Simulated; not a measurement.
# Ta2Te5: results and run times by method

The system is a crystal of composition Ta2Te5. A relaxation of cell and atoms at the r²SCAN level (7 atoms, 4×4×4 k mesh) took 9.9 min, on 2 threads of an Arm Neoverse V1.

Starting cell: 7 atoms, space group C2/m, edges of 9.036, 9.036 and 5.351 Å, angles of 90.7°, 90.7° and 33°, 34.02 Å³ per atom. Relaxation of cell and atoms, run with an electronic-structure code. Settings: plane waves to 500 eV with PAW; a 4×4×4 k mesh; no spin polarisation. r²SCAN took 9.9 min on 2 threads of an Arm Neoverse V1. Result: relaxed volume 41.87 Å³/atom, gap 0.37 eV.

Starting cell: 7 atoms, space group C2/m, edges of 9.018, 9.018 and 5.318 Å, angles of 90.6°, 90.6° and 33.1°, 33.71 Å³ per atom. Relaxation of cell and atoms, run with an electronic-structure code. Settings: plane waves to 420 eV with PAW; a 4×4×4 k mesh; no spin polarisation. PBEsol took 54 s on 2 threads of a virtual AMD Turin (Zen 5). Result: relaxed volume 35.78 Å³/atom, no gap.

The r²SCAN run was launched with `dft run input.yaml --threads 2 --pin off --max-ram 5120MiB --backend cpu --events-out ev --progress --plain --runs-dir out`.

Each time is the wall time of a single run on a shared host, where other jobs can slow it. The times of the program are those of a development build of December 2026. Gaps are read on the k mesh, which can miss the band edges. Results belong to these settings; their convergence is not shown here.
